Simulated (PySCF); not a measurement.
# What CAM-B3LYP and PBE0 cost for C9H7F

C9H7F (SMILES C#CC1=CC2C=CC1(F)C2) has 17 atoms, and is taken here as neutral and with spin multiplicity 1. An NMR calculation at the PBE0/pcSseg-1 level (205 basis functions) took 39 s in PySCF, on 1 thread of an Arm Neoverse V1. Every run below took under five minutes.

Neighbour distances: C–F 1.35 Å, C–C 1.21 to 1.55 Å, C–H 1.07 to 1.10 Å. TDDFT calculation with polarisability, run with PySCF 2.14.0 (with in-house routines). Settings: def2-SVPD (259 functions); density fitting; continuum solvent, benzene. CAM-B3LYP (6 singlets) took 74 s on 1 thread of an Arm Neoverse V1. Result: lowest singlet excitation 4.64 eV, HOMO–LUMO gap 7.67 eV.

The geometry is the same as above. NMR calculation with field gradients, run with PySCF 2.14.0 (with in-house routines). Settings: pcSseg-1 (205 functions); density fitting; continuum solvent, benzene. PBE0 took 39 s on 1 thread of an Arm Neoverse V1. Result: mean C shielding 68.6 ppm, mean H shielding 26.42 ppm, HOMO–LUMO gap 5.36 eV.

Times are wall-clock times, each measured once on a shared host, where other jobs can slow it. Results belong to these settings; their convergence is not shown here.
